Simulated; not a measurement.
# Li2LaSn at 2 levels of theory: results, times and hardware

The system is a crystal of composition Li2LaSn. A relaxation of cell and atoms at the r²SCAN level (4 atoms, 12×12×12 k mesh) finished in 69 s, on 1 thread of an Arm Neoverse V1. Every run below took under five minutes.

Starting cell: 4 atoms, space group Fm-3m, edges of 4.964 Å, angles of 60°, 21.62 Å³ per atom. Relaxations of cell and atoms, computed with an electronic-structure code. Settings: a 12×12×12 k mesh; no spin polarisation.
- PBE (plane waves to 420 eV with PAW): 32 s on 1 thread of an Intel Xeon Platinum 8259CL (Cascade Lake); relaxed volume 21.77 Å³/atom, no gap
- r²SCAN (plane waves to 500 eV with PAW): 69 s on 1 thread of an Arm Neoverse V1; relaxed volume 21.69 Å³/atom, no gap

No ratio is drawn from the two times, since the runs differ in hardware and settings.

The r²SCAN run was launched with `dft run input.yaml --threads 1 --pin off --max-ram 2560MiB --backend cpu --events-out ev --progress --plain --runs-dir out`.

Each time is the wall time of a single run on a host shared with other jobs, which makes it rough. The times of the program are those of a development build of December 2026. Results belong to these settings; their convergence is not shown here.
